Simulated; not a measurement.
# The cost of calculations on C3H7N

C3H7N has 11 atoms, and is taken here as neutral and with spin multiplicity 1. A run at the CCSD(T)/def2-TZVPP level (222 basis functions) needed 42 s, on 4 threads of a virtual AMD Turin. Every run below took under a minute.

Neighbour distances: C–N 1.39 Å, C–C 1.34 to 1.49 Å, N–H 1.01 Å, C–H 1.08 to 1.10 Å. The geometry need not be a minimum. Single points, run with an electronic-structure code. Each run used 4 threads of a virtual AMD Turin.

| Method | Basis | Energy (hartree) | Correlation energy (hartree) | HOMO–LUMO gap (eV) | Wall time | Notes |
| --- | --- | --- | --- | --- | --- | --- |
| LDA | def2-TZVPP (222 functions) | −171.76603 | – | – | 0.95 s |  |
| PBE-D4 | def2-TZVPP (222 functions) | −173.11072 | – | – | 1.2 s |  |
| B97M-V | def2-TZVPP (222 functions) | −173.33027 | – | – | 4.6 s |  |
| r²SCAN-D4 | def2-TZVPP (222 functions) | −173.23176 | – | – | 2.1 s |  |
| HF | STO-3G (27 functions) | −169.97746 | – | – | 0.20 s |  |
| B3LYP-D4 | def2-TZVPP (222 functions) | −173.35629 | – | – | 1.7 s |  |
| PBE0-D4 | def2-TZVPP (222 functions) | −173.13059 | – | 6.81 | 2.1 s |  |
| ωB97M-V | def2-TZVPP (222 functions) | −173.24743 | – | – | 4.4 s |  |
| PBE-QIDH | def2-TZVPP (222 functions) | −173.09877 | – | – | 3.8 s | 4 frozen orbitals |
| MP2 | def2-QZVPP (438 functions) | −172.95404 | −0.76585 | – | 13 s | 4 frozen orbitals |
| RPA@PBE | def2-TZVPP (222 functions) | −173.32535 | −1.18377 | – | 3.7 s | 4 frozen orbitals |
| CCSD(T) | def2-TZVPP (222 functions) | −172.96533 | −0.78548 | – | 42 s | 4 frozen orbitals |

On like hardware and at like settings, PBE-QIDH/def2-TZVPP took about 3.0 times as long as PBE-D4/def2-TZVPP, RPA@PBE/def2-TZVPP about 3.0 times and CCSD(T)/def2-TZVPP about 34 times. No ratio to PBE-D4/def2-TZVPP is drawn for MP2/def2-QZVPP, since the runs differ in settings.

The CCSD(T)/def2-TZVPP run was launched with `dft run in.yaml --threads 4 --pin off --events-out ev --progress --plain --max-ram 9574MiB`.

Times are wall-clock times, each measured once on a shared host, where other jobs can slow it. The times of the program are those of a development build of December 2026. Unless noted, its times include a search for a lower state from other starts. Results belong to these settings; their convergence is not shown here.
